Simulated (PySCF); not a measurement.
# Timings for C2H7AsBN: B97-2 and PBE0

C2H7AsBN (SMILES N#CC[BH2-][AsH3+]) has 12 atoms, and is taken here as neutral and with spin multiplicity 1. An NMR calculation at the PBE0/pcSseg-1 level (144 basis functions) finished in 14 s in PySCF, on 1 thread of an Arm Neoverse V2. Every run below took under a minute.

Neighbour distances include: B–As 2.08 Å, C–N 1.16 Å, C–C 1.45 Å, B–C 1.63 Å. NMR calculations, run with PySCF 2.14.0 (with in-house routines). Settings: density fitting. Each run used 1 thread of an Arm Neoverse V2.
- B97-2 (pcSseg-2, 305 functions): 46 s; mean C shielding 117.5 ppm, mean H shielding 28.47 ppm, HOMO–LUMO gap 7.89 eV
- PBE0 (pcSseg-1, 144 functions; also field gradients): 14 s; mean C shielding 119.0 ppm, mean H shielding 28.38 ppm, HOMO–LUMO gap 8.37 eV

No ratio is drawn from the two times, since the runs differ in settings.

Each time is the wall time of a single run on a host shared with other jobs, which makes it rough. The results hold for the settings shown, and need not be converged.
